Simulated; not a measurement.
How long does PBE0 take for Si2H7OF?

Si2H7OF has 11 atoms, and is taken here as neutral and with spin multiplicity 1. A geometry optimisation at the PBE0-D4/def2-SVP level (99 basis functions) needed 56 s, on 2 threads of an Arm Neoverse V2. Every run below took under a minute.

Neighbour distances at the start: Si–F 1.64 Å, Si–O 1.65 Å, Si–H 1.44 to 1.49 Å, O–H 0.97 Å. No bond of normal length joins SiH3OF and SiH4, which come within 2.19 Å. Geometry optimisation, computed with an electronic-structure code. Settings: 6-31G* (82 functions). B3LYP-D4 took 29 s on 2 threads of an Arm Neoverse V1. Result: energy −758.34881 hartree, dipole 1.96 D.

Neighbour distances at the start: Si–F 1.61 Å, Si–O 1.65 Å, Si–H 1.47 to 1.50 Å, O–H 0.96 Å. No bond of normal length joins SiH3OF and SiH4, which come within 2.13 Å. Geometry optimisation, computed with an electronic-structure code. Settings: def2-SVP (99 functions). PBE0-D4 took 56 s on 2 threads of an Arm Neoverse V2. Result: energy −757.58827 hartree, dipole 1.97 D.

The PBE0-D4/def2-SVP run was launched with:
    dft run input.yaml --threads 2 --pin off --max-ram 3072MiB --backend cpu --events-out ev --progress --plain --runs-dir out

Times are wall-clock times, each measured once on a shared host, where other jobs can slow it. The program was a development build of December 2026, and later builds may differ in speed. Unless noted, its times include a search for a lower state from other starts. The results hold for the settings shown, and need not be converged.
